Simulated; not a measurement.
How long does CCSD(T) take for C2H3BMg?

C2H3BMg has 7 atoms, and is taken here as neutral and with spin multiplicity 1. A run at the CCSD(T)/def2-TZVPP level (167 basis functions) finished in 30 s, on 2 threads of an AMD EPYC 7B13 (Zen 3). Every run below took under a minute.

Neighbour distances include: Mg–B 2.28 Å, C–C 1.22 Å, B–C 1.49 Å, Mg–H 1.71 Å. Single points, computed with an electronic-structure code. Settings: def2-TZVPP (167 functions). Each one ran with 2 threads of an AMD EPYC 7B13 (Zen 3).

Method     Energy (hartree)  Correlation energy (hartree)  HOMO–LUMO gap (eV)  Wall time  Notes
PBE-D4     −302.58713        –                             –                   1.2 s
r²SCAN-D4  −302.76173        –                             –                   2.3 s
B3LYP-D4   −302.89936        –                             –                   1.9 s
PBE0-D4    −302.61584        –                             3.71                1.6 s
ωB97M-V    −302.79768        –                             –                   5.5 s
CCSD(T)    −302.35379        −0.65400                      –                   30 s       4 frozen orbitals

With matching settings and hardware, r²SCAN-D4 took about 1.9 times as long as PBE-D4, ωB97M-V about 4.6 times and CCSD(T) about 25 times.

The CCSD(T) run was launched with:
    dft run in.yaml --threads 2 --pin off --events-out ev --progress --plain --max-ram 4352MiB

Each time is the wall time of a single run on a shared host, where other jobs can slow it. The program was a development build of December 2026, and later builds may differ in speed. Unless noted, its times include a search for a lower state from other starts. Results belong to these settings; their convergence is not shown here.
